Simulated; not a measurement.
# How long does HSE06 take for InSi47O95?

The system is a supercell of composition InSi47O95 with a charge of −1 per cell. A run at the HSE06 level (143 atoms, 1×1×1 k mesh) finished in 2.8 min, on 8 threads of an Intel Xeon 6975P-C (Granite Rapids), building on an earlier run. Every run below took under five minutes.

Cell: 143 atoms, edges of 11.362, 14.372 and 14.189 Å, angles of 90°, 90° and 108.4°, 15.37 Å³ per atom. Single points with forces, run with an electronic-structure code. Settings: no spin polarisation. Each run used 8 threads of an Intel Xeon 6975P-C (Granite Rapids).

| Method | Basis | k mesh | Gap (eV) | Largest force (eV/Å) | Wall time | Notes |
| --- | --- | --- | --- | --- | --- | --- |
| PBE | PAW (an earlier set), 420 eV | 2×2×2 shifted | 4.50 | 0.027 | 85 s | started from an earlier run; also populations and analysis of states |
| r²SCAN | PAW (an earlier set), 500 eV | 1×1×1 | 4.78 | 0.433 | 21 s |  |
| HSE06 | PAW (an earlier set), 420 eV | 1×1×1 | 5.65 | 0.553 | 2.8 min | started from an earlier run; also populations and analysis of states |

No ratio to PBE is drawn for r²SCAN or HSE06, since the runs differ in settings.

The HSE06 run was launched with `dft run input.yaml --threads 8 --pin off --max-ram 19783MiB --backend cpu --events-out ev --progress --plain --runs-dir out`.

Each time is the wall time of a single run on a host shared with other jobs, which makes it rough. The times of the program are those of a development build of December 2026. Gaps lie between the cell's highest filled and lowest empty level on the k mesh. Results belong to these settings; their convergence is not shown here.
